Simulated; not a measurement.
# What PBE and CCSD(T) cost for GaH5Se

GaH5Se has 7 atoms, and is taken here with a charge of +1 and with spin multiplicity 2. A run at the CCSD(T)/cc-pVDZ level (79 basis functions) finished in 90 s, on 1 thread of an Arm Neoverse V2.

Neighbour distances: Ga–Se 2.71 Å, Se–H 1.47 Å, Ga–H 1.57 to 1.58 Å. Single points, run with an electronic-structure code. Settings: cc-pVDZ (79 functions); unrestricted. Each one ran with 1 thread of an Arm Neoverse V2.

| Method | Energy (hartree) | Correlation energy (hartree) | Wall time | Notes |
| --- | --- | --- | --- | --- |
| BLYP | −4329.05179 | – | 33 s |  |
| PBE | −4328.29326 | – | 34 s |  |
| r²SCAN | −4328.92630 | – | 2.8 min |  |
| HF | −4325.55053 | – | 17 s |  |
| B3LYP | −4329.04284 | – | 45 s |  |
| HSE06 | −4328.40831 | – | 83 s |  |
| PBE0 | −4328.40611 | – | 91 s |  |
| B2PLYP | −4328.09977 | – | 42 s | 18 frozen orbitals |
| MP2 | −4325.78217 | −0.23164 | 18 s | 18 frozen orbitals |
| RPA@PBE0 | −4325.94528 | −0.43320 | 2.0 min | 18 frozen orbitals |
| CCSD(T) | −4325.83205 | −0.28152 | 90 s | 18 frozen orbitals |

No ratio to PBE is drawn for the higher levels, because of different settings or searches for a lower state. MP2 gives 82 % of the correlation energy of CCSD(T).

The CCSD(T) run was launched with `dft run in.yaml --threads 1 --pin off --max-ram 2610MiB --events-out events.jsonl --progress --plain --runs-dir runs`.

Times are wall-clock times, each measured once on a host shared with other jobs, which makes it rough. The times of the program are those of a development build of December 2026. Unless noted, its times include a search for a lower state from other starts. Results belong to these settings; their convergence is not shown here.
